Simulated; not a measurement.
# Timings for C2H4F3Si: HF and r²SCAN

C2H4F3Si has 10 atoms, and is taken here with a charge of +1 and with spin multiplicity 1. A run at the r²SCAN-D4/def2-SVP level (108 basis functions) took 1.4 s, on 2 threads of an Intel Xeon 6975P-C (Granite Rapids). Every run below took under ten seconds.

Neighbour distances: Si–F 1.59 to 1.73 Å, C–F 1.28 Å, C–C 1.45 Å, C–H 1.09 to 1.10 Å. No bond of normal length joins C2H4F and SiF2, which come within 1.88 Å. Single points, computed with an electronic-structure code. Each one ran with 2 threads of an Intel Xeon 6975P-C (Granite Rapids).
- r²SCAN-D4 (def2-SVP, 108 functions; no search from other starts): 1.4 s; energy −666.80270 hartree, HOMO–LUMO gap 4.17 eV
- HF (STO-3G, 38 functions): 0.14 s; energy −656.65716 hartree

No ratio is drawn from the two times, since the runs differ in settings.

The r²SCAN-D4/def2-SVP run was launched with `dft run input.yaml --threads 2 --pin off --max-ram 4350MiB --events-out events.jsonl --progress --plain --runs-dir runs`.

Each time is the wall time of a single run on a host shared with other jobs, which makes it rough. The program was a development build of December 2026, and later builds may differ in speed. Unless noted, its times include a search for a lower state from other starts. The results hold for the settings shown, and need not be converged.
